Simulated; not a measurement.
# C17H6N2 at 3 levels of theory: results, times and hardware

C17H6N2 has 25 atoms, and is taken here with a charge of −1 and with spin multiplicity 2. A run at the HSE06-D4/def2-TZVP level (625 basis functions) finished in 85 s, on 8 threads of an Arm Neoverse V1, building on an earlier run.

Neighbour distances: C–N 1.18 to 1.46 Å, C–C 1.25 to 1.36 Å, C–H 1.10 to 1.11 Å. Single points, computed with an electronic-structure code. Settings: def2-TZVP (625 functions); unrestricted; no search from other starts; density fitting. Each one ran with 8 threads of an Arm Neoverse V1.
- PBE-D4 (started from an earlier run): 16 s; energy −759.98381 hartree
- HSE06-D4 (started from an earlier run): 85 s; energy −759.91775 hartree
- PBE0-D4: 81 s; energy −759.95311 hartree

No ratio to PBE-D4 is drawn for HSE06-D4 or PBE0-D4, because of different settings or a start from an earlier run.

The HSE06-D4 run was launched with `dft run in.yaml --threads 8 --pin off --events-out ev --progress --plain --max-ram 19148MiB`.

Each time is the wall time of a single run on a host shared with other jobs, which makes it rough. The times of the program are those of a development build of December 2026. The results hold for the settings shown, and need not be converged.
